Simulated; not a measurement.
# How long does r²SCAN take for Mg3Zn?

Mg3Zn has 4 atoms, and is taken here with a charge of +2 and with spin multiplicity 1. A run at the r²SCAN/6-31G level (66 basis functions) finished in 2.3 s, on 4 threads of an Arm Neoverse V1. Every run below took under ten seconds.

Neighbour distances: Mg–Zn 2.94 to 3.12 Å, Mg–Mg 3.14 Å. Single point, computed with an electronic-structure code. Settings: def2-mTZVP (75 functions); no search from other starts. B97M-V took 4.1 s on 4 threads of an Arm Neoverse V1. Result: energy −2378.54033 hartree.

Another geometry was used too. Neighbour distances: Mg–Zn 2.82 to 3.00 Å, Mg–Mg 3.02 Å. The geometry need not be a minimum. Single point with forces, run with an electronic-structure code. Settings: 6-31G (66 functions); no search from other starts. r²SCAN took 2.3 s on 4 threads of an Arm Neoverse V1. Result: energy −2378.54155 hartree.

The r²SCAN/6-31G run was launched with `dft run in.yaml --threads 4 --pin off --events-out ev --progress --plain --max-ram 3916MiB`.

Each time is the wall time of a single run on a shared host, where other jobs can slow it. The program was a development build of December 2026, and later builds may differ in speed. Results belong to these settings; their convergence is not shown here.
